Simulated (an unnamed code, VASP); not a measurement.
# MgIn2N2: PBEsol and r²SCAN

The system is a crystal of composition MgIn2N2. A relaxation of cell and atoms at the r²SCAN+rVV10 level (10 atoms, 6×6×6 k mesh) needed 85 s in the unnamed code, on 4 threads of an Arm Neoverse V1.

Starting cell: 10 atoms, space group I4/mcm, edges of 5.974 Å, angles of 100.9°, 100.9° and 128.4°, 15.05 Å³ per atom. Relaxation of cell and atoms, run with the unnamed code. Settings: plane waves to 500 eV with PAW; a 6×6×6 k mesh; no spin polarisation. r²SCAN+rVV10 took 85 s on 4 threads of an Arm Neoverse V1. Result: relaxed volume 15.02 Å³/atom, no gap.

The cell is the same as at the start above. Single point with forces and stress, run with VASP 6.6.1. Settings: plane waves to 600 eV with PAW (In_d, Mg, N); a 6×6×6 k mesh; no spin polarisation; PBEsol. Result: no gap, pressure 0.1 GPa, largest force 0.012 eV/Å.

The r²SCAN+rVV10 run was launched with `dft run input.yaml --threads 4 --pin off --max-ram 4608MiB --backend cpu --events-out ev --progress --plain --runs-dir out`.

Each time is the wall time of a single run on a host shared with other jobs, which makes it rough. The times of the unnamed code are those of a development build of December 2026. The results hold for the settings shown, and need not be converged.
